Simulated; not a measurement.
# CH4Al2S at 6 levels of theory: results, times and hardware

CH4Al2S has 8 atoms, and is taken here as neutral and with spin multiplicity 1. A run at the CCSD(T)/def2-TZVPP level (213 basis functions) finished in 46 s, on 2 threads of an Intel Xeon Platinum 8259CL (Cascade Lake).

Neighbour distances include: Al–S 2.38 Å, Al–Al 2.50 Å, C–S 1.76 Å, Al–C 1.86 Å. Single points, computed with an electronic-structure code. Settings: def2-TZVPP (213 functions). Each run used 2 threads of an Intel Xeon Platinum 8259CL (Cascade Lake).
- PBE-D4: 2.9 s; energy −923.05151 hartree
- r²SCAN-D4: 6.0 s; energy −923.43535 hartree
- B3LYP-D4: 4.0 s; energy −923.61538 hartree
- PBE0-D4: 4.6 s; energy −923.12998 hartree, HOMO–LUMO gap 3.35 eV
- ωB97M-V: 12 s; energy −923.45690 hartree
- CCSD(T) (16 frozen orbitals): 46 s; energy −922.10055 hartree, correlation energy −0.57444 hartree

At the same numerical settings on the same kind of machine, r²SCAN-D4 took about 2.1 times as long as PBE-D4, ωB97M-V about 4.0 times and CCSD(T) about 16 times.

The CCSD(T) run was launched with `dft run in.yaml --threads 2 --pin off --events-out ev --progress --plain --max-ram 4352MiB`.

Each time is the wall time of a single run on a host shared with other jobs, which makes it rough. The program was a development build of December 2026, and later builds may differ in speed. Unless noted, its times include a search for a lower state from other starts. Results belong to these settings; their convergence is not shown here.
